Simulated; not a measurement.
# Timings for Hg2TeCl2: PBE, CCSD(T) and more

Hg2TeCl2 has 5 atoms, and is taken here with a charge of +1 and with spin multiplicity 2. A run at the CCSD(T)/def2-SVP level (126 basis functions) needed 77 s, on 4 threads of an Intel Xeon 6975P-C (Granite Rapids), building on an earlier run.

Neighbour distances: Hg–Te 2.63 Å, Hg–Cl 2.32 Å. Single points, run with an electronic-structure code. Settings: unrestricted; no search from other starts; core potential. Hardware for each run: 4 threads of an Intel Xeon 6975P-C (Granite Rapids).

| Method | Basis | Energy (hartree) | Correlation energy (hartree) | Wall time | Notes |
| --- | --- | --- | --- | --- | --- |
| PBE-D4 | def2-TZVP (210 functions) | −1494.96440 | – | 2.5 s | started from an earlier run |
| HF | def2-TZVP (210 functions) | −1490.93349 | – | 3.1 s | started from an earlier run |
| PBE0-D4 | def2-TZVP (210 functions) | −1494.96781 | – | 4.8 s |  |
| CCSD(T) | def2-SVP (126 functions) | −1491.67270 | −1.09406 | 77 s | 14 frozen orbitals; started from an earlier run |

No ratio to PBE-D4/def2-TZVP is drawn for PBE0-D4/def2-TZVP or CCSD(T)/def2-SVP, since the runs differ in settings.

The CCSD(T)/def2-SVP run was launched with `dft run in.yaml --threads 4 --pin off --events-out ev --progress --plain --max-ram 8704MiB`.

Each time is the wall time of a single run on a shared host, where other jobs can slow it. The times of the program are those of a development build of December 2026. The results hold for the settings shown, and need not be converged.
